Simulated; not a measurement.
# Al2H2OClF at 4 levels of theory: results, times and hardware

Al2H2OClF (SMILES [F][Al]([Cl])[O][AlH2]) has 7 atoms, and is taken here as neutral and with spin multiplicity 1. A run at the CCSD(T)/def2-SVP level (92 basis functions) needed 6.9 s, on 2 threads of an Intel Xeon Platinum 8259CL (Cascade Lake). Every run below took under a minute.

Neighbour distances: Al–Cl 2.09 Å, Al–F 1.66 Å, Al–O 1.67 to 1.71 Å, Al–H 1.58 Å. Single points, computed with an electronic-structure code. Each run used 2 threads of an Intel Xeon Platinum 8259CL (Cascade Lake).

| Method | Basis | Energy (hartree) | Correlation energy (hartree) | HOMO–LUMO gap (eV) | Dipole (D) | Wall time | Notes |
| --- | --- | --- | --- | --- | --- | --- | --- |
| PBE0 | def2-TZVPD (230 functions) | −1121.13336 | – | 7.23 | 1.81 | 13 s | also forces |
| MP2 | def2-TZVPP (216 functions) | −1120.00568 | −0.82053 | – | – | 7.8 s | 17 frozen orbitals |
| CCSD(T) | def2-SVP (92 functions) | −1119.29064 | −0.66008 | – | – | 6.9 s | 17 frozen orbitals |

No ratio to PBE0/def2-TZVPD is drawn for MP2/def2-TZVPP or CCSD(T)/def2-SVP, since the runs differ in settings.

Another geometry was used too. Neighbour distances: Al–Cl 2.01 Å, Al–F 1.65 Å, Al–O 1.68 to 1.69 Å, Al–H 1.53 Å. Single point, run with an electronic-structure code. Settings: def2-SVP (92 functions); no search from other starts. r²SCAN-D4 took 1.9 s on 2 threads of an Intel Xeon Platinum 8259CL (Cascade Lake). Result: energy −1120.97700 hartree, HOMO–LUMO gap 5.77 eV.

The CCSD(T)/def2-SVP run was launched with `dft run input.yaml --threads 2 --pin off --max-ram 4350MiB --events-out events.jsonl --progress --plain --runs-dir runs`.

Each time is the wall time of a single run on a host shared with other jobs, which makes it rough. The program was a development build of December 2026, and later builds may differ in speed. Unless noted, its times include a search for a lower state from other starts. The results hold for the settings shown, and need not be converged.
